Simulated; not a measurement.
# C6H4N2: results and run times by method

C6H4N2 (SMILES C=CC=C(C#N)C#N) has 12 atoms, and is taken here as neutral and with spin multiplicity 1. A run at the CCSD(T)/def2-SVP level (132 basis functions) took 20 s, on 4 threads of an Arm Neoverse V1.

Neighbour distances: C–N 1.17 Å, C–C 1.35 to 1.44 Å, C–H 1.09 to 1.10 Å. Single points, run with an electronic-structure code. Hardware for each run: 4 threads of an Arm Neoverse V1.

| Method | Basis | Energy (hartree) | Correlation energy (hartree) | Wall time | Notes |
| --- | --- | --- | --- | --- | --- |
| MP2 | def2-TZVPP (304 functions) | −339.79580 | −1.29876 | 7.2 s | 8 frozen orbitals |
| CCSD(T) | def2-SVP (132 functions) | −339.27540 | −1.16260 | 20 s | 8 frozen orbitals |

No cost ratio is given, since the runs differ in settings.

Another geometry was used too. Neighbour distances: C–N 1.15 Å, C–C 1.33 to 1.43 Å, C–H 1.08 Å. Single point, run with an electronic-structure code. Settings: def2-SVP (132 functions); no search from other starts. r²SCAN-D4 took 1.5 s on 4 threads of an Arm Neoverse V1. Result: energy −340.01237 hartree.

The CCSD(T)/def2-SVP run was launched with `dft run input.yaml --threads 4 --pin off --max-ram 7830MiB --events-out events.jsonl --progress --plain --runs-dir runs`.

Each time is the wall time of a single run on a host shared with other jobs, which makes it rough. The times of the program are those of a development build of December 2026. Unless noted, its times include a search for a lower state from other starts. Results belong to these settings; their convergence is not shown here.
